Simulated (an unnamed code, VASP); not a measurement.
BeLu2Se4: results and run times by method

The system is a crystal of composition BeLu2Se4. A relaxation of cell and atoms at the r²SCAN+rVV10 level (7 atoms, 4×4×4 k mesh) finished in 2.4 min in the unnamed code, on 4 threads of an Arm Neoverse V1.

Starting cell: 7 atoms, space group P-42m, edges of 6.223, 6.223 and 5.729 Å, angles of 90°, 31.70 Å³ per atom. Relaxation of cell and atoms, computed with the unnamed code. Settings: plane waves to 500 eV with PAW; a 4×4×4 k mesh; no spin polarisation. r²SCAN+rVV10 took 2.4 min on 4 threads of an Arm Neoverse V1. Result: relaxed volume 30.68 Å³/atom, gap 2.84 eV.

The cell is the same as at the start above. Single point with forces and stress, run with VASP 6.6.1. Settings: plane waves to 600 eV with PAW (Be, Lu, Se); a 4×4×4 k mesh; no spin polarisation; PBEsol. Result: gap 2.79 eV, pressure 0.2 GPa, largest force 0.046 eV/Å.

The r²SCAN+rVV10 run was launched with:
    dft run input.yaml --threads 4 --pin off --max-ram 4608MiB --backend cpu --events-out ev --progress --plain --runs-dir out

Each time is the wall time of a single run on a shared host, where other jobs can slow it. The times of the unnamed code are those of a development build of December 2026. Gaps are read on the k mesh, which can miss the band edges. Results belong to these settings; their convergence is not shown here.
